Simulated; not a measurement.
# ZnSiH5OCl at 2 levels of theory: results, times and hardware

ZnSiH5OCl has 9 atoms, and is taken here as neutral and with spin multiplicity 1. A geometry optimisation at the B3LYP-D4/def2-SVP level (106 basis functions) finished in 18 s, on 2 threads of an AMD EPYC 9R45 (Zen 5).

Neighbour distances at the start: Zn–Cl 2.20 Å, Zn–O 1.78 Å, Si–H 1.48 to 1.50 Å, O–H 0.97 Å. No bond of normal length joins ZnHOCl and SiH4, which come within 2.38 Å. Geometry optimisation, run with an electronic-structure code. Settings: def2-SVP (106 functions). B3LYP-D4 took 18 s on 2 threads of an AMD EPYC 9R45 (Zen 5). Result: energy −2606.90915 hartree, dipole 2.06 D.

Neighbour distances at the start: Zn–Cl 2.20 Å, Zn–O 1.79 Å, Si–H 1.48 to 1.51 Å, O–H 0.98 Å. No bond of normal length joins ZnHOCl and SiH4, which come within 2.29 Å. Geometry optimisation, computed with an electronic-structure code. Settings: def2-SVP (106 functions). PBE took 38 s on 2 threads of an Intel Xeon Platinum 8259CL (Cascade Lake). Result: energy −2606.10273 hartree, dipole 2.03 D.

The B3LYP-D4 run was launched with `dft run input.yaml --threads 2 --pin off --max-ram 3072MiB --backend cpu --events-out ev --progress --plain --runs-dir out`.

Each time is the wall time of a single run on a host shared with other jobs, which makes it rough. The times of the program are those of a development build of December 2026. Unless noted, its times include a search for a lower state from other starts. Results belong to these settings; their convergence is not shown here.
